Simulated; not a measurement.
# C4H6FNSi: results and run times by method

C4H6FNSi (SMILES Fc1c[nH]cc1[SiH3]) has 13 atoms, and is taken here as neutral and with spin multiplicity 1. A run at the CCSD(T)/def2-SVP level (132 basis functions) took 34 s, on 2 threads of an Arm Neoverse V1.

Neighbour distances include: Si–C 1.86 Å, C–F 1.34 Å, C–N 1.37 to 1.38 Å, C–C 1.39 to 1.43 Å. Single points, computed with an electronic-structure code. Each run used 2 threads of an Arm Neoverse V1.

| Method | Basis | Energy (hartree) | Correlation energy (hartree) | Wall time | Notes |
| --- | --- | --- | --- | --- | --- |
| MP2 | def2-TZVPP (312 functions) | −599.09732 | −1.20971 | 13 s | 11 frozen orbitals |
| CCSD(T) | def2-SVP (132 functions) | −598.48475 | −1.05361 | 34 s | 11 frozen orbitals |

No cost ratio is given, since the runs differ in settings.

Another geometry was used too. Neighbour distances include: Si–C 1.87 Å, C–F 1.35 Å, C–N 1.35 to 1.36 Å, C–C 1.37 to 1.41 Å. Single point, computed with an electronic-structure code. Settings: def2-SVP (132 functions); no search from other starts. r²SCAN-D4 took 3.0 s on 2 threads of an Arm Neoverse V1. Result: energy −599.59071 hartree, HOMO–LUMO gap 5.41 eV.

The CCSD(T)/def2-SVP run was launched with `dft run input.yaml --threads 2 --pin off --max-ram 5220MiB --events-out events.jsonl --progress --plain --runs-dir runs`.

Times are wall-clock times, each measured once on a shared host, where other jobs can slow it. The program was a development build of December 2026, and later builds may differ in speed. Unless noted, its times include a search for a lower state from other starts. The results hold for the settings shown, and need not be converged.
